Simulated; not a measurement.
# Timings for C2HFInO: HF and r²SCAN

C2HFInO has 6 atoms, and is taken here as neutral and with spin multiplicity 2. A run at the r²SCAN-D4/def2-SVP level (87 basis functions) needed 5.4 s, on 2 threads of an Arm Neoverse N1. Every run below took under ten seconds.

Neighbour distances include: In–O 2.36 Å, In–C 2.45 to 2.66 Å, C–F 1.38 Å, C–O 1.25 Å. Single points, computed with an electronic-structure code. Settings: unrestricted. Hardware for each run: 2 threads of an Arm Neoverse N1.

| Method | Basis | Energy (hartree) | Wall time | Notes |
| --- | --- | --- | --- | --- |
| r²SCAN-D4 | def2-SVP (87 functions) | −441.72832 | 5.4 s | no search from other starts; core potential |
| HF | STO-3G (48 functions) | −5930.05369 | 4.8 s |  |

No ratio is drawn from the two times, since the runs differ in settings. ⟨S²⟩ of the unrestricted determinant reaches 0.97, against 0.75 for a pure spin state.

The r²SCAN-D4/def2-SVP run was launched with `dft run input.yaml --threads 2 --pin off --max-ram 4350MiB --events-out events.jsonl --progress --plain --runs-dir runs`.

Each time is the wall time of a single run on a shared host, where other jobs can slow it. The times of the program are those of a development build of December 2026. Unless noted, its times include a search for a lower state from other starts. Results belong to these settings; their convergence is not shown here.
